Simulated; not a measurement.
# What r²SCAN and CCSD(T) cost for C6H7NS

C6H7NS (SMILES C=Cc1cc(S)c[nH]1) has 15 atoms, and is taken here as neutral and with spin multiplicity 1. A run at the CCSD(T)/def2-SVP level (151 basis functions) took 2.5 min, on 2 threads of an Intel Xeon at 2.5 GHz (Skylake/Cascade Lake). Every run below took under five minutes.

Neighbour distances include: C–S 1.78 Å, C–N 1.37 to 1.38 Å, C–C 1.34 to 1.45 Å, S–H 1.36 Å. Single points, run with an electronic-structure code. Hardware for each run: 2 threads of an Intel Xeon at 2.5 GHz (Skylake/Cascade Lake).
- PBE0 (def2-SVPD, 223 functions; also forces): 29 s; energy −684.98128 hartree, HOMO–LUMO gap 5.18 eV, dipole 2.65 D
- MP2 (def2-TZVPP, 357 functions; 12 frozen orbitals): 96 s; energy −684.68049 hartree, correlation energy −1.33583 hartree
- CCSD(T) (def2-SVP, 151 functions; 12 frozen orbitals): 2.5 min; energy −684.08075 hartree, correlation energy −1.18825 hartree

No ratio to PBE0/def2-SVPD is drawn for MP2/def2-TZVPP or CCSD(T)/def2-SVP, since the runs differ in settings.

Another geometry was used too. Neighbour distances include: C–S 1.76 Å, C–N 1.36 to 1.37 Å, C–C 1.33 to 1.44 Å, S–H 1.33 Å. Single point, run with an electronic-structure code. Settings: def2-SVP (151 functions); no search from other starts. r²SCAN-D4 took 6.3 s on 2 threads of an Intel Xeon at 2.5 GHz (Skylake/Cascade Lake). Result: energy −685.23753 hartree, HOMO–LUMO gap 3.45 eV.

The CCSD(T)/def2-SVP run was launched with `dft run input.yaml --threads 2 --pin off --max-ram 5220MiB --events-out events.jsonl --progress --plain --runs-dir runs`.

Each time is the wall time of a single run on a shared host, where other jobs can slow it. The times of the program are those of a development build of December 2026. Unless noted, its times include a search for a lower state from other starts. Results belong to these settings; their convergence is not shown here.
